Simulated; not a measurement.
# How long does PBE0 take for GePH4F3?

GePH4F3 has 9 atoms, and is taken here as neutral and with spin multiplicity 1. A geometry optimisation at the PBE0-D4/def2-SVP level (112 basis functions) finished in 41 s, on 4 threads of an Intel Xeon Platinum 8223CL (Skylake/Cascade Lake).

Neighbour distances at the start: Ge–F 1.71 to 1.72 Å, Ge–H 1.53 Å, P–H 1.42 to 1.43 Å. No bond of normal length joins GeHF3 and PH3, which come within 1.88 Å. Geometry optimisation, run with an electronic-structure code. Settings: def2-SVP (112 functions). PBE0-D4 took 41 s on 4 threads of an Intel Xeon Platinum 8223CL (Skylake/Cascade Lake). Result: energy −2719.09491 hartree, dipole 2.82 D.

Neighbour distances at the start: Ge–F 1.73 to 1.74 Å, Ge–H 1.54 Å, P–H 1.43 to 1.44 Å. No bond of normal length joins GeHF3 and PH3, which come within 1.87 Å. Geometry optimisation, computed with an electronic-structure code. Settings: def2-SVP (112 functions). PBE took 36 s on 2 threads of an Arm Neoverse V2. Result: energy −2719.00561 hartree, dipole 2.67 D.

The PBE0-D4 run was launched with `dft run input.yaml --threads 4 --pin off --max-ram 5120MiB --backend cpu --events-out ev --progress --plain --runs-dir out`.

Each time is the wall time of a single run on a shared host, where other jobs can slow it. The program was a development build of December 2026, and later builds may differ in speed. Unless noted, its times include a search for a lower state from other starts. Results belong to these settings; their convergence is not shown here.
